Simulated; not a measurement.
# Timings for C3H3CuN4: PBE, PBE0 and more

C3H3CuN4 has 11 atoms, and is taken here as neutral and with spin multiplicity 1. A run at the PBE0-D4/def2-TZVPD level (334 basis functions) took 10 s, on 4 threads of an Arm Neoverse V2. Every run below took under a minute.

Neighbour distances: Cu–N 2.16 Å, Cu–C 1.95 to 1.96 Å, C–N 1.17 Å, N–H 1.02 Å. Single points, run with an electronic-structure code. Settings: def2-TZVPD (334 functions); no search from other starts. Each one ran with 4 threads of an Arm Neoverse V2.
- PBE-D4 (started from an earlier run): 6.0 s; energy −1975.08020 hartree, HOMO–LUMO gap 1.39 eV
- CAM-B3LYP-D4 (started from an earlier run): 13 s; energy −1975.62156 hartree, HOMO–LUMO gap 5.59 eV
- PBE0-D4: 10 s; energy −1975.03333 hartree, HOMO–LUMO gap 3.33 eV

No ratio to PBE-D4 is drawn for CAM-B3LYP-D4 or PBE0-D4, because of different settings or a start from an earlier run.

The PBE0-D4 run was launched with `dft run in.yaml --threads 4 --pin off --events-out ev --progress --plain --max-ram 4787MiB`.

Each time is the wall time of a single run on a host shared with other jobs, which makes it rough. The program was a development build of December 2026, and later builds may differ in speed. The results hold for the settings shown, and need not be converged.
